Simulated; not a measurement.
# C3H9BSi: results and run times by method

C3H9BSi (SMILES BC[SiH]1CC1) has 14 atoms, and is taken here as neutral and with spin multiplicity 1. A run at the CCSD(T)/def2-TZVPP level (292 basis functions) needed 2.9 min, on 4 threads of a virtual AMD Turin. Every run below took under five minutes.

Neighbour distances include: Si–C 1.85 to 1.89 Å, C–C 1.53 Å, B–C 1.54 Å, Si–H 1.48 Å. Single points, run with an electronic-structure code. Each run used 4 threads of a virtual AMD Turin.

| Method | Basis | Energy (hartree) | Correlation energy (hartree) | HOMO–LUMO gap (eV) | Dipole (D) | Wall time | Notes |
| --- | --- | --- | --- | --- | --- | --- | --- |
| LDA | def2-TZVPP (292 functions) | −431.50045 | – | 3.98 | – | 2.0 s |  |
| BLYP-D4 | def2-TZVPP (292 functions) | −434.01937 | – | 4.06 | – | 3.2 s |  |
| B97M-V | def2-TZVPP (292 functions) | −434.03628 | – | 4.49 | – | 11 s |  |
| r²SCAN-D4 | def2-TZVPP (292 functions) | −433.97529 | – | 4.53 | 1.34 | 6.0 s | also forces |
| HSE06-D4 | def2-TZVPP (292 functions) | −433.77617 | – | 5.24 | – | 5.0 s |  |
| PBE0-D4 | def2-TZVPP (292 functions) | −433.79317 | – | 6.01 | – | 4.6 s |  |
| ωB97X-V | def2-TZVPP (292 functions) | −434.00741 | – | 10.33 | – | 12 s |  |
| PBE-QIDH | def2-TZVPP (292 functions) | −433.67682 | – | – | – | 8.0 s | 9 frozen orbitals |
| MP2 | def2-QZVPP (568 functions) | −433.27767 | −0.79536 | – | – | 29 s | 9 frozen orbitals |
| RPA@PBE | def2-TZVPP (292 functions) | −433.71672 | −1.30367 | – | – | 6.0 s | 9 frozen orbitals |
| CCSD(T) | def2-TZVPP (292 functions) | −433.30466 | −0.83811 | – | – | 2.9 min | 9 frozen orbitals |

With matching settings and hardware, PBE-QIDH/def2-TZVPP took about 4.0 times as long as LDA/def2-TZVPP, RPA@PBE/def2-TZVPP about 3.0 times and CCSD(T)/def2-TZVPP about 86 times. No ratio to LDA/def2-TZVPP is drawn for r²SCAN-D4/def2-TZVPP or MP2/def2-QZVPP, since the runs differ in settings.

Each time is the wall time of a single run on a host shared with other jobs, which makes it rough. The program was a development build of December 2026, and later builds may differ in speed. Unless noted, its times include a search for a lower state from other starts. The results hold for the settings shown, and need not be converged.
